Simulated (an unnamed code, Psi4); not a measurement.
# SbClF at 15 levels of theory: results, times and hardware

SbClF (SMILES [F][Sb][Cl]) has 3 atoms, and is taken here as neutral and with spin multiplicity 4, which need not be its ground state. A run at the full CI/STO-3G level (41 basis functions) needed 7.2 s in the unnamed code, on 1 thread of an Arm Neoverse V1.

Neighbour distances: Sb–Cl 2.33 Å, Sb–F 1.91 Å. Single points, run with the unnamed code. Settings: STO-3G (41 functions); unrestricted. Hardware for each run: 1 thread of an Arm Neoverse V1.

| Method | Energy (hartree) | Correlation energy (hartree) | Wall time | Notes |
| --- | --- | --- | --- | --- |
| BLYP | −6806.62454 | – | 13 s |  |
| SVWN5 | −6798.80291 | – | 6.0 s |  |
| r²SCAN | −6807.00654 | – | 18 s |  |
| HF | −6803.82280 | – | 3.9 s |  |
| B3LYP | −6806.82103 | – | 5.4 s |  |
| HSE06 | −6806.36522 | – | 6.6 s |  |
| ωB97M-V | −6806.99291 | – | 58 s |  |
| B2PLYP | −6806.08367 | – | 6.3 s | 24 frozen orbitals |
| MP2 | −6803.83751 | −0.01470 | 5.1 s | 24 frozen orbitals |
| RPA@PBE | −6803.92461 | −0.15034 | 20 s | 24 frozen orbitals |
| BCCD(T) | −6803.87380 | −0.05100 | 6.3 s | 24 frozen orbitals |
| full CI | −6803.87649 | – | 7.2 s | 24 frozen orbitals |

No ratio to BLYP is drawn for the higher levels, because of different settings or searches for a lower state. MP2 gives 29 % of the correlation energy of BCCD(T).

The geometry is the same as above. Single points, run with Psi4 1.11. Settings: def2-SVP (58 functions); unrestricted; core potential. Each run used 1 thread of an Intel Xeon at 2.5 GHz (Skylake/Cascade Lake).

| Method | Energy (hartree) | Correlation energy (hartree) | Dipole (D) | Notes |
| --- | --- | --- | --- | --- |
| M06-L | −800.06297 | – | 1.56 | also forces |
| B3LYP | −800.00108 | – | 1.81 | also forces |
| DSD-PBEP86 | −798.93362 | – | – | 10 frozen orbitals; density fitting for correlation |
| MP3 | −798.24520 | −0.41114 | – | 10 frozen orbitals |

The full CI/STO-3G run was launched with `dft run molecule.yaml --threads 1 --pin off --max-ram 2610MiB --events-out events.jsonl --progress --plain --runs-dir runs`.

Times are wall-clock times, each measured once on a host shared with other jobs, which makes it rough. The times of the unnamed code are those of a development build of December 2026. Unless noted, its times include a search for a lower state from other starts. The results hold for the settings shown, and need not be converged.
